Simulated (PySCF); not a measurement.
# CH4AlCl2: results and run times by method

CH4AlCl2 (SMILES [CH3][Al]([Cl])[ClH+]) has 8 atoms, and is taken here with a charge of +1 and with spin multiplicity 1. A run at the B3LYP-D3(BJ)/def2-TZVP level (166 basis functions) finished in 3.9 s in PySCF, on 1 thread of an Arm Neoverse V1. Every run below took under a minute.

Neighbour distances: Al–Cl 2.04 to 2.40 Å, Al–C 1.91 Å, Cl–H 1.30 Å, C–H 1.10 Å. Single points, run with PySCF 2.14.0 (with in-house routines). Settings: def2-TZVP (166 functions); density fitting. Hardware for each run: 1 thread of an Arm Neoverse V1.

| Method | Energy (hartree) | HOMO–LUMO gap (eV) | Wall time |
| --- | --- | --- | --- |
| BLYP-D3(BJ) | −1203.19672 | 5.73 | 9.6 s |
| PBE-D3(BJ) | −1202.64327 | 5.84 | 9.3 s |
| r²SCAN-D3(BJ) | −1203.09900 | 6.59 | 15 s |
| HF | −1201.00056 | 14.17 | 1.6 s |
| B3LYP-D3(BJ) | −1203.27544 | 7.51 | 3.9 s |
| HSE06 | −1202.79585 | 7.27 | 10 s |
| PBE0-D3(BJ) | −1202.74728 | 8.07 | 3.9 s |

On like hardware and at like settings, PBE0-D3(BJ) took about 0.42 times as long as PBE-D3(BJ). A ratio under one can come from fewer iterations or a quieter host. No ratio to PBE-D3(BJ) is drawn for r²SCAN-D3(BJ), since the runs differ in settings.

Times are wall-clock times, each measured once on a host shared with other jobs, which makes it rough. The results hold for the settings shown, and need not be converged.
